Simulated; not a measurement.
# AlSiPH5: results and run times by method

AlSiPH5 (SMILES [AlH3-][Si+]=[PH2+]) has 8 atoms, and is taken here with a charge of +1 and with spin multiplicity 1. A run at the r²SCAN-D4/def2-SVP level (79 basis functions) finished in 3.9 s, on 1 thread of an Intel Xeon at 2.5 GHz (Skylake/Cascade Lake). Every run below took under ten seconds.

Neighbour distances: Si–P 2.24 Å, Al–Si 2.61 Å, P–H 1.41 Å, Al–H 1.54 to 1.60 Å. Single points, computed with an electronic-structure code. Hardware for each run: 1 thread of an Intel Xeon at 2.5 GHz (Skylake/Cascade Lake).
- r²SCAN-D4 (def2-SVP, 79 functions; no search from other starts): 3.9 s; energy −875.55637 hartree, HOMO–LUMO gap 2.33 eV
- HF (STO-3G, 32 functions): 0.49 s; energy −864.17978 hartree

No ratio is drawn from the two times, since the runs differ in settings.

The r²SCAN-D4/def2-SVP run was launched with `dft run input.yaml --threads 1 --pin off --max-ram 2610MiB --events-out events.jsonl --progress --plain --runs-dir runs`.

Times are wall-clock times, each measured once on a shared host, where other jobs can slow it. The program was a development build of December 2026, and later builds may differ in speed. Unless noted, its times include a search for a lower state from other starts. Results belong to these settings; their convergence is not shown here.
